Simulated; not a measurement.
# Timings for Si52: r²SCAN and HSE06

The system is a supercell of composition Si52 with a charge of +1 per cell. A run at the HSE06 level (52 atoms, 1×1×1 shifted k mesh) took 22 s, on one NVIDIA H100 GPU and 4 threads of an AMD EPYC 7R13 (Zen 3), building on an earlier run.

Cell: 52 atoms, edges of 11.603 Å, angles of 60°, 21.24 Å³ per atom. Single points with forces, computed with an electronic-structure code. Settings: spin-polarised; total moment held. Each one ran with one NVIDIA H100 GPU and 4 threads of an AMD EPYC 7R13 (Zen 3).

| Method | Basis | k mesh | Gap (eV) | Largest force (eV/Å) | Net moment (μB) | Wall time | Notes |
| --- | --- | --- | --- | --- | --- | --- | --- |
| r²SCAN | PAW (an earlier set), 500 eV | 2×2×2 shifted | 0.02 | 0.117 | 1.00 | 4.3 s |  |
| HSE06 | PAW (an earlier set), 420 eV | 1×1×1 shifted | – | 0.313 | – | 22 s | started from an earlier run; also populations, field gradients and analysis of states |

No ratio is drawn from the two times, since the runs differ in settings. At one k point in this cell, the results of HSE06 may be off.

Each time is the wall time of a single run on a shared host, where other jobs can slow it. Other jobs may have used the GPU too. The program was a development build of December 2026, and later builds may differ in speed. With spin, its times can include a search for a lower state. Gaps lie between the cell's highest filled and lowest empty level on the k mesh. The results hold for the settings shown, and need not be converged.
